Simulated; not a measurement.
# How long does PBE0 take for B2N2H8?

B2N2H8 has 12 atoms, and is taken here as neutral and with spin multiplicity 3, which need not be its ground state. A run at the PBE0-D4/def2-TZVP level (172 basis functions) finished in 12 s, on 4 threads of an Arm Neoverse V1.

Neighbour distances: B–N 1.61 Å, N–H 1.02 Å, B–H 1.23 Å. Single points, run with an electronic-structure code. Settings: def2-TZVP (172 functions); unrestricted; no search from other starts. Hardware for each run: 4 threads of an Arm Neoverse V1.

| Method | Energy (hartree) | Wall time | Notes |
| --- | --- | --- | --- |
| PBE-D4 | −163.69480 | 3.2 s | started from an earlier run |
| r²SCAN-D4 | −163.80939 | 11 s | started from an earlier run |
| PBE0-D4 | −163.69998 | 12 s |  |

No ratio to PBE-D4 is drawn for r²SCAN-D4 or PBE0-D4, because of different settings or a start from an earlier run.

The PBE0-D4 run was launched with `dft run in.yaml --threads 4 --pin off --events-out ev --progress --plain --max-ram 3916MiB`.

Each time is the wall time of a single run on a host shared with other jobs, which makes it rough. The times of the program are those of a development build of December 2026. Results belong to these settings; their convergence is not shown here.
